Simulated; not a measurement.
YbSi: results and run times by method

The system is a crystal of composition YbSi. A run at the HSE06 level (2 atoms, 6×6×6 k mesh) took 37 s, on 2 threads of an Arm Neoverse V1. Every run below took under a minute.

Cell: 2 atoms, space group Pm-3m, edges of 3.496 Å, angles of 90°, 21.36 Å³ per atom. Single points with forces and stress, computed with an electronic-structure code. Settings: no spin polarisation. Each one ran with 2 threads of an Arm Neoverse V1.

Method  Basis        k mesh    Gap (eV)  Pressure (GPa)  Wall time  Notes
PBE     PAW, 420 eV  10×10×10  none      0.0             1.5 s
r²SCAN  PAW, 500 eV  10×10×10  none      −0.6            7.1 s      also populations and fields on a grid
HSE06   PAW, 420 eV  6×6×6     none      2.1             37 s       also populations and fields on a grid

No ratio to PBE is drawn for r²SCAN or HSE06, since the runs differ in settings.

The HSE06 run was launched with:
    dft run input.yaml --threads 2 --pin off --max-ram 2662MiB --backend cpu --events-out ev --progress --plain --runs-dir out

Times are wall-clock times, each measured once on a shared host, where other jobs can slow it. The times of the program are those of a development build of December 2026. Results belong to these settings; their convergence is not shown here.
